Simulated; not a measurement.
# GeICl2F: results and run times by method

GeICl2F has 5 atoms, and is taken here with a charge of +1 and with spin multiplicity 2. A run at the CCSD(T)/def2-TZVPP level (213 basis functions) finished in 16 s, on one NVIDIA H100 GPU and 2 threads of an AMD EPYC 7R13 (Zen 3).

Neighbour distances: Ge–I 2.47 Å, Ge–Cl 2.12 Å, Ge–F 1.72 Å. Single points, computed with an electronic-structure code. Settings: unrestricted; core potential.

| Method | Basis | Energy (hartree) | Correlation energy (hartree) | Wall time | Hardware | Notes |
| --- | --- | --- | --- | --- | --- | --- |
| PBE-D4 | def2-TZVPP (213 functions) | −3394.03752 | – | 36 s | 2 threads, AMD EPYC 7R13 (Zen 3) |  |
| r²SCAN-D4 | def2-TZVPP (213 functions) | −3394.82743 | – | 1.8 min | 2 threads, AMD EPYC 7R13 (Zen 3) |  |
| B3LYP-D4 | def2-TZVPP (213 functions) | −3394.98646 | – | 98 s | 2 threads, AMD EPYC 7R13 (Zen 3) |  |
| PBE0-D4 | def2-TZVPP (213 functions) | −3394.17322 | – | 52 s | 2 threads, AMD EPYC 7R13 (Zen 3) |  |
| ωB97M-V | def2-TZVPP (213 functions) | −3394.61422 | – | 98 s | 2 threads, AMD EPYC 7R13 (Zen 3) |  |
| B2PLYP | def2-TZVPP (213 functions) | −3393.96500 | – | 53 s | 2 threads, AMD EPYC 7R13 (Zen 3) | 24 frozen orbitals |
| MP2 | def2-QZVPP (368 functions) | −3392.24254 | −1.81873 | 20 s | 1 × NVIDIA H100 + 2 threads, AMD EPYC 7R13 (Zen 3) | 24 frozen orbitals |
| CCSD(T) | def2-TZVPP (213 functions) | −3391.71951 | −1.37006 | 16 s | 1 × NVIDIA H100 + 2 threads, AMD EPYC 7R13 (Zen 3) | 24 frozen orbitals |

No ratio to PBE-D4/def2-TZVPP is drawn for the higher levels, because of different hardware or settings or searches for a lower state.

The CCSD(T)/def2-TZVPP run was launched with `dft run in.yaml --threads 2 --pin off --events-out ev --progress --plain --max-ram 22528MiB --backend cuda --devices 0, --max-vram 18GiB`.

Times are wall-clock times, each measured once on a host shared with other jobs, which makes it rough. Other jobs may have used the GPU too. The program was a development build of December 2026, and later builds may differ in speed. Unless noted, its times include a search for a lower state from other starts. Results belong to these settings; their convergence is not shown here.
